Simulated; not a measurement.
# The cost of calculations on Ru34Cu

The system is a supercell of composition Ru34Cu. A run at the r²SCAN level (35 atoms, 2×2×2 k mesh) needed 8.9 s, on one NVIDIA H100 GPU and 2 threads of an AMD EPYC 7R13 (Zen 3).

Cell: 35 atoms, edges of 8.168, 8.168 and 8.574 Å, angles of 90°, 90° and 120°, 14.15 Å³ per atom. Single points with forces, computed with an electronic-structure code. Settings: a 2×2×2 k mesh; no spin polarisation. Hardware for each run: one NVIDIA H100 GPU and 2 threads of an AMD EPYC 7R13 (Zen 3).

| Method | Basis | Gap (eV) | Largest force (eV/Å) | Wall time |
| --- | --- | --- | --- | --- |
| LDA | PAW (an earlier set), 420 eV | none | 0.229 | 11 s |
| PBEsol | PAW (an earlier set), 420 eV | none | 0.146 | 8.2 s |
| r²SCAN | PAW (an earlier set), 500 eV | none | 0.104 | 8.9 s |

No ratio to LDA is drawn for r²SCAN, since the runs differ in settings.

Each time is the wall time of a single run on a host shared with other jobs, which makes it rough. Other jobs may have used the GPU too. The times of the program are those of a development build of December 2026. Results belong to these settings; their convergence is not shown here.
